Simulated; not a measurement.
The cost of calculations on CuI3

The system is a crystal of composition CuI3. A run at the r²SCAN level (4 atoms, 6×6×12 k mesh) needed 3.3 min, on 1 thread of an AMD EPYC (Zen 3). Every run below took under ten minutes.

Cell: 4 atoms, space group P-62m, edges of 7.960, 7.960 and 3.189 Å, angles of 90°, 90° and 120°, 43.74 Å³ per atom. Single points with forces and stress, run with an electronic-structure code. Settings: a 6×6×12 k mesh; no spin polarisation. Each one ran with 1 thread of an AMD EPYC (Zen 3).

Method  Basis        Gap (eV)  Pressure (GPa)  Largest force (eV/Å)  Wall time  Notes
PBE     PAW, 420 eV  none      0.0             0.001                 6.9 min    also bands on a path, DOS, Bader charges, populations and fields on a grid
r²SCAN  PAW, 500 eV  none      −0.4            0.039                 3.3 min

No cost ratio is given, since the runs differ in settings.

The r²SCAN run was launched with:
    dft run input.yaml --threads 1 --pin off --max-ram 2560MiB --backend cpu --events-out ev --progress --plain --runs-dir out

Times are wall-clock times, each measured once on a shared host, where other jobs can slow it. The program was a development build of December 2026, and later builds may differ in speed. Results belong to these settings; their convergence is not shown here.
